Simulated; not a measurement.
# MgS2 at 4 levels of theory: results, times and hardware

MgS2 has 3 atoms, and is taken here with a charge of +1 and with spin multiplicity 2. A run at the CCSD(T)/def2-TZVPP level (116 basis functions) finished in 6.5 s, on 4 threads of an Intel Xeon Platinum 8259CL (Cascade Lake), building on an earlier run. Every run below took under ten seconds.

Neighbour distances: S–S 2.29 Å, Mg–S 2.25 Å. Single points, run with an electronic-structure code. Settings: unrestricted. Each one ran with 4 threads of an Intel Xeon Platinum 8259CL (Cascade Lake).

| Method | Basis | Energy (hartree) | Correlation energy (hartree) | Wall time | Notes |
| --- | --- | --- | --- | --- | --- |
| PBE-D4 | def2-TZVP (106 functions) | −995.77024 | – | 1.0 s | no search from other starts; started from an earlier run |
| r²SCAN-D4 | def2-TZVP (106 functions) | −996.14800 | – | 2.0 s | no search from other starts; started from an earlier run |
| PBE0-D4 | def2-TZVP (106 functions) | −995.84208 | – | 1.7 s |  |
| CCSD(T) | def2-TZVPP (116 functions) | −995.01742 | −0.56583 | 6.5 s | 11 frozen orbitals; no search from other starts; started from an earlier run |

No ratio to PBE-D4/def2-TZVP is drawn for r²SCAN-D4/def2-TZVP, PBE0-D4/def2-TZVP or CCSD(T)/def2-TZVPP, because of different settings or a start from an earlier run.

The CCSD(T)/def2-TZVPP run was launched with `dft run in.yaml --threads 4 --pin off --events-out ev --progress --plain --max-ram 3916MiB`.

Times are wall-clock times, each measured once on a shared host, where other jobs can slow it. The times of the program are those of a development build of December 2026. Unless noted, its times include a search for a lower state from other starts. The results hold for the settings shown, and need not be converged.
